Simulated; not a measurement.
GeSi2NH6Cl: results and run times by method

GeSi2NH6Cl (SMILES [SiH3][NH+]1[SiH2][Ge-]1[Cl]) has 11 atoms, and is taken here as neutral and with spin multiplicity 1. A run at the r²SCAN-D4/def2-SVP level (130 basis functions) finished in 2.8 s, on 2 threads of an Intel Xeon Platinum 8259CL (Cascade Lake).

Neighbour distances include: Ge–Cl 2.18 Å, Ge–Si 2.40 Å, Ge–N 2.31 Å, Si–N 1.74 to 1.85 Å. Single points, run with an electronic-structure code. Each run used 2 threads of an Intel Xeon Platinum 8259CL (Cascade Lake).

Method     Basis                     Energy (hartree)  HOMO–LUMO gap (eV)  Wall time  Notes
r²SCAN-D4  def2-SVP (130 functions)  −3173.86221       3.83                2.8 s      no search from other starts
HF         STO-3G (56 functions)     −3134.84067       –                   0.54 s

No cost ratio is given, since the runs differ in settings.

The r²SCAN-D4/def2-SVP run was launched with:
    dft run input.yaml --threads 2 --pin off --max-ram 6090MiB --events-out events.jsonl --progress --plain --runs-dir runs

Times are wall-clock times, each measured once on a shared host, where other jobs can slow it. The program was a development build of December 2026, and later builds may differ in speed. Unless noted, its times include a search for a lower state from other starts. The results hold for the settings shown, and need not be converged.
